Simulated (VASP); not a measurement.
# The cost of calculations on SiF3

The system is a crystal of composition SiF3. A run at the r²SCAN level (4 atoms, 9×9×9 k mesh) finished in 76 s in VASP, with 1 MPI rank on an Intel Xeon. Every run below took under five minutes.

Starting cell: 4 atoms, space group Pm-3m, edges of 3.893 Å, angles of 90°, 14.75 Å³ per atom. Relaxation of cell and atoms, run with VASP 6.6.1. Settings: plane waves to 600 eV with PAW (F, Si); a 4×4×4 k mesh; no spin polarisation. PBE took 18 s with 1 MPI rank on an Intel Xeon. Result: relaxed volume 14.03 Å³/atom, no gap.

Another cell: 4 atoms, space group Pm-3m, edges of 3.872 Å, angles of 90°, 14.52 Å³ per atom. Single point with fields on a grid, computed with VASP 6.6.1. Settings: plane waves to 660 eV with PAW (F, Si); a 9×9×9 k mesh; no spin polarisation. r²SCAN took 76 s with 1 MPI rank on an Intel Xeon. Result: no gap, pressure −6.2 GPa.

The time of r²SCAN includes a first step with PBE, which took 20 s.

Each step of the r²SCAN run was launched with `mpirun -np 1 vasp_std > vasp.out`.

Times are wall-clock times, each measured once on a host shared with other jobs, which makes it rough. Results belong to these settings; their convergence is not shown here.
